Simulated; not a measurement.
Al2SiH6 at 6 levels of theory: results, times and hardware

Al2SiH6 has 9 atoms, and is taken here as neutral and with spin multiplicity 1. A run at the CCSD(T)/def2-TZVPP level (210 basis functions) needed 39 s, on 2 threads of an Arm Neoverse V1.

Neighbour distances: Al–Si 2.54 Å, Al–Al 2.54 Å, Si–H 1.49 to 1.50 Å, Al–H 1.58 to 1.69 Å. Single points, run with an electronic-structure code. Settings: def2-TZVPP (210 functions). Each run used 2 threads of an Arm Neoverse V1.

Method     Energy (hartree)  Correlation energy (hartree)  HOMO–LUMO gap (eV)  Wall time  Notes
PBE-D4     −777.52075        –                             –                   2.9 s
r²SCAN-D4  −777.86240        –                             –                   6.0 s
B3LYP-D4   −778.03240        –                             –                   3.5 s
PBE0-D4    −777.59775        –                             4.87                3.5 s
ωB97M-V    −777.87033        –                             –                   12 s
CCSD(T)    −776.61606        −0.37678                      –                   39 s       15 frozen orbitals

With matching settings and hardware, r²SCAN-D4 took about 2.1 times as long as PBE-D4, ωB97M-V about 4.1 times and CCSD(T) about 13 times.

The CCSD(T) run was launched with:
    dft run in.yaml --threads 2 --pin off --events-out ev --progress --plain --max-ram 4352MiB

Times are wall-clock times, each measured once on a host shared with other jobs, which makes it rough. The program was a development build of December 2026, and later builds may differ in speed. Unless noted, its times include a search for a lower state from other starts. Results belong to these settings; their convergence is not shown here.
